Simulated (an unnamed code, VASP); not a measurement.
# Si31C32 at 2 levels of theory: results, times and hardware

The system is a supercell of composition Si31C32 with a charge of −4 per cell. A run at the HSE06 level (63 atoms, 1×1×1 shifted k mesh) needed 7.3 s in the unnamed code, on one NVIDIA GB200 GPU and 8 threads of an Arm Neoverse V2.

Cell: 63 atoms, edges of 8.714 Å, angles of 90°, 10.50 Å³ per atom. Single point with forces, populations and analysis of states, computed with the unnamed code. Settings: plane waves to 420 eV with PAW; a 1×1×1 shifted k mesh; no spin polarisation; symmetry off. HSE06 took 7.3 s on one NVIDIA GB200 GPU and 8 threads of an Arm Neoverse V2. Result: largest force 0.251 eV/Å.

At one k point in this cell, the results of HSE06 may be off.

The cell is the same as above. Single point with forces and stress, computed with VASP 6.6.1. Settings: plane waves to 520 eV with PAW (C, Si); a 1×1×1 shifted k mesh; no spin polarisation; symmetry off. PBEsol result: largest force 0.125 eV/Å.

A busy host probably lengthened the run of PBEsol.

The HSE06 run was launched with `dft run in.yaml --threads 8 --pin off --max-ram 118750MiB --runs-dir r --events-out ev --progress --plain --backend cuda --devices 0, --max-vram 170GiB`.

Times are wall-clock times, each measured once on a shared host, where other jobs can slow it. Other jobs may have used the GPU too. The unnamed code was a development build of December 2026, and later builds may differ in speed. The 1×1×1 mesh is coarse, and a denser one would cost more. The results hold for the settings shown, and need not be converged.
